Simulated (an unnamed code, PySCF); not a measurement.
Timings for C4H6O2S: CCSD(T) and more

C4H6O2S (SMILES O=S1(=O)C=CCC1) has 13 atoms, and is taken here as neutral and with spin multiplicity 1. A run at the CCSD(T)/def2-TZVPP level (312 basis functions) finished in 4.5 s in the unnamed code, on one NVIDIA H100 GPU and 2 threads of an AMD EPYC 7R13 (Zen 3).

Neighbour distances: S–O 1.44 Å, C–S 1.75 to 1.80 Å, C–C 1.32 to 1.53 Å, C–H 1.08 to 1.09 Å. Single points, run with the unnamed code. Each run used one NVIDIA H100 GPU and 2 threads of an AMD EPYC 7R13 (Zen 3).

Method        Basis                       Energy (hartree)  Correlation energy (hartree)  HOMO–LUMO gap (eV)  Dipole (D)  Wall time  Notes
LDA           def2-TZVPP (312 functions)  −700.91582        –                             4.86                –           1.9 s
revPBE-D4     def2-TZVPP (312 functions)  −704.65651        –                             4.93                –           2.6 s
B97M-V        def2-TZVPP (312 functions)  −704.63901        –                             5.51                –           4.5 s
r²SCAN-D4     def2-TZVPP (312 functions)  −704.59508        –                             5.37                5.19        3.4 s      also forces
CAM-B3LYP-D4  def2-TZVPP (312 functions)  −704.65828        –                             9.75                –           2.0 s
HSE06-D4      def2-TZVPP (312 functions)  −704.28204        –                             6.46                –           1.9 s
PBE0-D4       def2-TZVPP (312 functions)  −704.30557        –                             7.24                –           3.4 s
PBE-QIDH      def2-TZVPP (312 functions)  −704.16396        –                             –                   –           2.2 s      11 frozen orbitals
MP2           def2-QZVPP (592 functions)  −703.73669        −1.40560                      –                   –           3.4 s      11 frozen orbitals
RPA@PBE       def2-TZVPP (312 functions)  −704.27099        −2.05867                      –                   –           4.5 s      11 frozen orbitals
CCSD(T)       def2-TZVPP (312 functions)  −703.70075        −1.39731                      –                   –           4.5 s      11 frozen orbitals

No ratio to LDA/def2-TZVPP is drawn for the higher levels, because of different settings or a GPU on a shared host.

Another geometry was used too. Neighbour distances: S–O 1.44 Å, C–S 1.79 to 1.84 Å, C–C 1.31 to 1.52 Å, C–H 1.07 to 1.09 Å. Single points, computed with PySCF 2.14.0. Settings: 6-31G* (114 functions). Each one ran with 1 thread of an Intel Xeon at 2.7 GHz.

Method   Energy (hartree)  Correlation energy (hartree)  HOMO–LUMO gap (eV)  Dipole (D)  Notes
PBE      −704.03652        –                             4.99                5.13
r²SCAN   −704.37747        –                             5.47                5.36
PBE0     −704.08722        –                             7.42                5.51
CCSD(T)  −703.16859        −1.07060                      –                   –           11 frozen orbitals

The CCSD(T)/def2-TZVPP run was launched with:
    dft run in.yaml --threads 2 --pin off --events-out ev --progress --plain --max-ram 31744MiB --backend cuda --devices 0, --max-vram 18GiB

Each time is the wall time of a single run on a shared host, where other jobs can slow it. Other jobs may have used the GPU too. The unnamed code was a development build of December 2026, and later builds may differ in speed. Unless noted, its times include a search for a lower state from other starts. The results hold for the settings shown, and need not be converged.
